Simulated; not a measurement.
# How long does CCSD(T) take for C2Cr2?

C2Cr2 has 4 atoms, and is taken here as neutral and with spin multiplicity 1. A run at the CCSD(T)/def2-TZVPP level (190 basis functions) finished in 64 s, on 4 threads of an AMD EPYC 9R45 (Zen 5), building on an earlier run. Every run below took under five minutes.

Neighbour distances: Cr–Cr 2.46 Å, Cr–C 1.73 Å. Single points, computed with an electronic-structure code. Settings: no search from other starts; started from an earlier run. Each one ran with 4 threads of an AMD EPYC 9R45 (Zen 5).
- PBE-D4 (def2-TZVP, 152 functions; also forces): 1.5 s; energy −2164.42441 hartree
- r²SCAN-D4 (def2-TZVP, 152 functions): 1.4 s; energy −2164.82894 hartree, HOMO–LUMO gap 0.24 eV
- CAM-B3LYP-D4 (def2-TZVP, 152 functions): 2.8 s; energy −2164.89809 hartree, HOMO–LUMO gap 4.91 eV
- PBE0-D4 (def2-TZVP, 152 functions): 2.4 s; energy −2164.33920 hartree, HOMO–LUMO gap 2.67 eV
- ωB97M-V (def2-TZVP, 152 functions): 8.5 s; energy −2164.69329 hartree, HOMO–LUMO gap 6.60 eV
- CCSD(T) (def2-TZVPP, 190 functions; 12 frozen orbitals): 64 s; energy −2163.40831 hartree, correlation energy −1.65228 hartree

No ratio to PBE-D4/def2-TZVP is drawn for the higher levels, since the runs differ in settings. The T1 diagnostic reaches 0.090, so coupled cluster is less dependable here than usual.

The CCSD(T)/def2-TZVPP run was launched with `dft run in.yaml --threads 4 --pin off --events-out ev --progress --plain --max-ram 3916MiB`.

Each time is the wall time of a single run on a shared host, where other jobs can slow it. The program was a development build of December 2026, and later builds may differ in speed. The results hold for the settings shown, and need not be converged.
